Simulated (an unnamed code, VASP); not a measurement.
# WB at 7 levels of theory: results, times and hardware

The system is a crystal of composition WB. A relaxation of cell and atoms at the HSE06 level (4 atoms, 6×6×6 k mesh) finished in 3.0 min in the unnamed code, on one NVIDIA H100 GPU and 2 threads of an AMD EPYC 7R13 (Zen 3).

Starting cell: 4 atoms, space group Cmcm, edges of 4.526, 4.526 and 3.095 Å, angles of 90°, 90° and 139.1°, 10.38 Å³ per atom. Relaxations of cell and atoms, computed with the unnamed code. Settings: no spin polarisation.

| Method | Basis | k mesh | Relaxed volume (Å³/atom) | Gap (eV) | Wall time | Hardware | Notes |
| --- | --- | --- | --- | --- | --- | --- | --- |
| PBE-D4 | PAW, 420 eV | 9×9×9 | 10.25 | none | 28 s | 1 thread, Intel Xeon at 2.3 GHz |  |
| revPBE-D4 | PAW, 420 eV | 9×9×9 | 10.16 | none | 29 s | 1 thread, Intel Xeon at 2.3 GHz |  |
| r²SCAN | PAW, 500 eV | 9×9×9 | 10.34 | none | 40 s | 2 threads, Arm Neoverse V1 |  |
| HSE06 | PAW, 420 eV | 6×6×6 | 10.28 | none | 3.0 min | 1 × NVIDIA H100 + 2 threads, AMD EPYC 7R13 (Zen 3) |  |
| PBE0 | PAW, 420 eV | 6×6×6 | 10.28 | none | 3.8 min | 1 × NVIDIA H100 + 2 threads, AMD EPYC 7R13 (Zen 3) | also fields on a grid |

No ratio to PBE-D4 is drawn for r²SCAN, HSE06 or PBE0, since the runs differ in hardware and settings.

The cell is the same as at the start above. Single points with forces and stress, computed with VASP 6.6.1. Settings: no spin polarisation.

| Method | Basis | k mesh | Gap (eV) | Pressure (GPa) | Largest force (eV/Å) | Hardware | Notes |
| --- | --- | --- | --- | --- | --- | --- | --- |
| PBEsol | PAW (B, W_sv), 900 eV | 14×14×13 | none | −3.0 | 0.029 | 1 MPI rank, Intel Xeon Platinum 8488C (Sapphire Rapids) |  |
| r²SCAN+U | PAW (B, W_sv), 550 eV | 9×9×9 | none | 16.7 | 0.383 | 1 MPI rank, Intel Xeon 6975P-C (Granite Rapids) | U = 8 eV on W |

Each step of the r²SCAN+U run was launched with `mpirun -np 1 vasp_std > vasp.out`.

Each time is the wall time of a single run on a shared host, where other jobs can slow it. Other jobs may have used the GPU too. The times of the unnamed code are those of a development build of December 2026. The results hold for the settings shown, and need not be converged.
